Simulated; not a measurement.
# How long does r²SCAN take for C4H5FN2Se?

C4H5FN2Se (SMILES FCCc1cn[se]n1) has 13 atoms, and is taken here as neutral and with spin multiplicity 1. A run at the r²SCAN-D4/def2-SVP level (155 basis functions) needed 2.8 s, on 2 threads of an Intel Xeon at 2.7 GHz. Every run below took under ten seconds.

Neighbour distances include: N–Se 1.76 to 1.77 Å, C–F 1.37 Å, C–N 1.31 Å, C–C 1.42 to 1.53 Å. Single points, computed with an electronic-structure code. Hardware for each run: 2 threads of an Intel Xeon at 2.7 GHz.

| Method | Basis | Energy (hartree) | Wall time | Notes |
| --- | --- | --- | --- | --- |
| r²SCAN-D4 | def2-SVP (155 functions) | −2765.53723 | 2.8 s | no search from other starts |
| HF | STO-3G (58 functions) | −2731.56662 | 0.71 s |  |

No cost ratio is given, since the runs differ in settings.

The r²SCAN-D4/def2-SVP run was launched with `dft run input.yaml --threads 2 --pin off --max-ram 5220MiB --events-out events.jsonl --progress --plain --runs-dir runs`.

Each time is the wall time of a single run on a host shared with other jobs, which makes it rough. The times of the program are those of a development build of December 2026. Unless noted, its times include a search for a lower state from other starts. The results hold for the settings shown, and need not be converged.
